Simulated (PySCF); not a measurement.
# How long does PBE0 take for C5H10Ge?

C5H10Ge (SMILES C=[CH][GeH]1[CH2]C[CH2]1) has 16 atoms, and is taken here as neutral and with spin multiplicity 1. An NMR calculation at the PBE0/pcSseg-1 level (176 basis functions) took 26 s in PySCF, on 1 thread of an Arm Neoverse V1. Every run below took under a minute.

Neighbour distances: Ge–C 1.96 to 2.00 Å, C–C 1.32 to 1.54 Å, Ge–H 1.52 Å, C–H 1.08 to 1.09 Å. NMR calculation with field gradients, run with PySCF 2.14.0 (with in-house routines). Settings: pcSseg-1 (176 functions); density fitting. PBE0 took 26 s on 1 thread of an Arm Neoverse V1. Result: mean C shielding 114.9 ppm, mean H shielding 28.07 ppm, HOMO–LUMO gap 6.92 eV.

Another geometry was used too. Neighbour distances: Ge–C 1.94 to 1.98 Å, C–C 1.34 to 1.55 Å, Ge–H 1.54 Å, C–H 1.10 Å. TDDFT calculation with polarisability, computed with PySCF 2.14.0 (with in-house routines). Settings: def2-SVPD (218 functions); density fitting; continuum solvent, cyclohexane. CAM-B3LYP (6 singlets) took 41 s on 1 thread of an Arm Neoverse V1. Result: lowest singlet excitation 6.17 eV, HOMO–LUMO gap 9.20 eV.

Each time is the wall time of a single run on a host shared with other jobs, which makes it rough. Results belong to these settings; their convergence is not shown here.
